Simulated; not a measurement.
# C6H5NOS: results and run times by method

C6H5NOS (SMILES OC=C1N=CC=CC1=S) has 14 atoms, and is taken here as neutral and with spin multiplicity 1. A run at the CCSD(T)/def2-SVP level (155 basis functions) finished in 2.4 min, on 2 threads of an Intel Xeon at 2.5 GHz (Skylake/Cascade Lake). Every run below took under five minutes.

Neighbour distances include: C–S 1.68 Å, C–O 1.33 Å, C–N 1.31 to 1.39 Å, C–C 1.37 to 1.47 Å. Single points, run with an electronic-structure code. Each run used 2 threads of an Intel Xeon at 2.5 GHz (Skylake/Cascade Lake).
- MP2 (def2-TZVPP, 360 functions; 13 frozen orbitals): 77 s; energy −758.58002 hartree, correlation energy −1.54374 hartree
- CCSD(T) (def2-SVP, 155 functions; 13 frozen orbitals): 2.4 min; energy −757.84508 hartree, correlation energy −1.35339 hartree

No cost ratio is given, since the runs differ in settings.

Another geometry was used too. Neighbour distances include: C–S 1.66 Å, C–O 1.32 Å, C–N 1.29 to 1.37 Å, C–C 1.36 to 1.45 Å. Single point, computed with an electronic-structure code. Settings: def2-SVP (155 functions); no search from other starts. r²SCAN-D4 took 7.2 s on 2 threads of an Intel Xeon at 2.5 GHz (Skylake/Cascade Lake). Result: energy −759.14968 hartree, HOMO–LUMO gap 1.06 eV.

The CCSD(T)/def2-SVP run was launched with `dft run input.yaml --threads 2 --pin off --max-ram 5220MiB --events-out events.jsonl --progress --plain --runs-dir runs`.

Each time is the wall time of a single run on a shared host, where other jobs can slow it. The times of the program are those of a development build of December 2026. Unless noted, its times include a search for a lower state from other starts. The results hold for the settings shown, and need not be converged.
